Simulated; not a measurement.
# C3H4BrCl at 11 levels of theory: results, times and hardware

C3H4BrCl (SMILES ClC1(Br)CC1) has 9 atoms, and is taken here as neutral and with spin multiplicity 1. A run at the CCSD(T)/def2-TZVPP level (239 basis functions) took 3.4 min, on 4 threads of an Arm Neoverse V1. Every run below took under five minutes.

Neighbour distances: C–Br 1.91 Å, C–Cl 1.75 Å, C–C 1.49 to 1.51 Å, C–H 1.08 Å. Single points, computed with an electronic-structure code. Each run used 4 threads of an Arm Neoverse V1.

| Method | Basis | Energy (hartree) | Correlation energy (hartree) | HOMO–LUMO gap (eV) | Dipole (D) | Wall time | Notes |
| --- | --- | --- | --- | --- | --- | --- | --- |
| LDA | def2-TZVPP (239 functions) | −3144.97484 | – | 4.91 | – | 1.5 s |  |
| revPBE-D4 | def2-TZVPP (239 functions) | −3150.78956 | – | 4.99 | – | 2.6 s |  |
| B97M-V | def2-TZVPP (239 functions) | −3150.52456 | – | 5.62 | – | 10 s |  |
| r²SCAN-D4 | def2-TZVPP (239 functions) | −3150.98699 | – | 5.41 | 2.17 | 6.0 s | also forces |
| CAM-B3LYP-D4 | def2-TZVPP (239 functions) | −3151.17736 | – | 9.77 | – | 4.5 s |  |
| HSE06-D4 | def2-TZVPP (239 functions) | −3150.50940 | – | 6.47 | – | 4.1 s |  |
| PBE0-D4 | def2-TZVPP (239 functions) | −3150.52015 | – | 7.26 | – | 3.8 s |  |
| PBE-QIDH | def2-TZVPP (239 functions) | −3150.10280 | – | – | – | 7.0 s | 17 frozen orbitals |
| MP2 | def2-QZVPP (450 functions) | −3149.26029 | −1.33637 | – | – | 26 s | 17 frozen orbitals |
| RPA@PBE | def2-TZVPP (239 functions) | −3149.32657 | −1.52422 | – | – | 6.0 s | 17 frozen orbitals |
| CCSD(T) | def2-TZVPP (239 functions) | −3148.90327 | −1.04656 | – | – | 3.4 min | 17 frozen orbitals |

With matching settings and hardware, PBE-QIDH/def2-TZVPP took about 4.7 times as long as LDA/def2-TZVPP, RPA@PBE/def2-TZVPP about 4.0 times and CCSD(T)/def2-TZVPP about 140 times. No ratio to LDA/def2-TZVPP is drawn for r²SCAN-D4/def2-TZVPP or MP2/def2-QZVPP, since the runs differ in settings.

The CCSD(T)/def2-TZVPP run was launched with `dft run in.yaml --threads 4 --pin off --events-out ev --progress --plain --max-ram 10444MiB`.

Times are wall-clock times, each measured once on a host shared with other jobs, which makes it rough. The times of the program are those of a development build of December 2026. Unless noted, its times include a search for a lower state from other starts. Results belong to these settings; their convergence is not shown here.
